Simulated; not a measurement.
# How long does CCSD(T) take for C6H5FSe?

C6H5FSe (SMILES C=Cc1c[se]cc1F) has 13 atoms, and is taken here as neutral and with spin multiplicity 1. A run at the CCSD(T)/def2-SVP level (155 basis functions) finished in 2.8 min, on 2 threads of an Arm Neoverse V1. Every run below took under five minutes.

Neighbour distances: C–Se 1.87 Å, C–F 1.34 Å, C–C 1.34 to 1.47 Å, C–H 1.09 Å. Single points, run with an electronic-structure code. Each run used 2 threads of an Arm Neoverse V1.

| Method | Basis | Energy (hartree) | Correlation energy (hartree) | Wall time | Notes |
| --- | --- | --- | --- | --- | --- |
| MP2 | def2-TZVPP (335 functions) | −2730.93752 | −1.46889 | 42 s | 16 frozen orbitals |
| CCSD(T) | def2-SVP (155 functions) | −2730.07734 | −1.28670 | 2.8 min | 16 frozen orbitals |

No ratio is drawn from the two times, since the runs differ in settings.

Another geometry was used too. Neighbour distances: C–Se 1.85 Å, C–F 1.34 Å, C–C 1.33 to 1.45 Å, C–H 1.07 to 1.08 Å. Single point, computed with an electronic-structure code. Settings: def2-SVP (155 functions); no search from other starts. r²SCAN-D4 took 6.0 s on 2 threads of an Arm Neoverse V1. Result: energy −2732.27406 hartree, HOMO–LUMO gap 3.75 eV.

The CCSD(T)/def2-SVP run was launched with `dft run input.yaml --threads 2 --pin off --max-ram 5220MiB --events-out events.jsonl --progress --plain --runs-dir runs`.

Each time is the wall time of a single run on a host shared with other jobs, which makes it rough. The program was a development build of December 2026, and later builds may differ in speed. Unless noted, its times include a search for a lower state from other starts. Results belong to these settings; their convergence is not shown here.
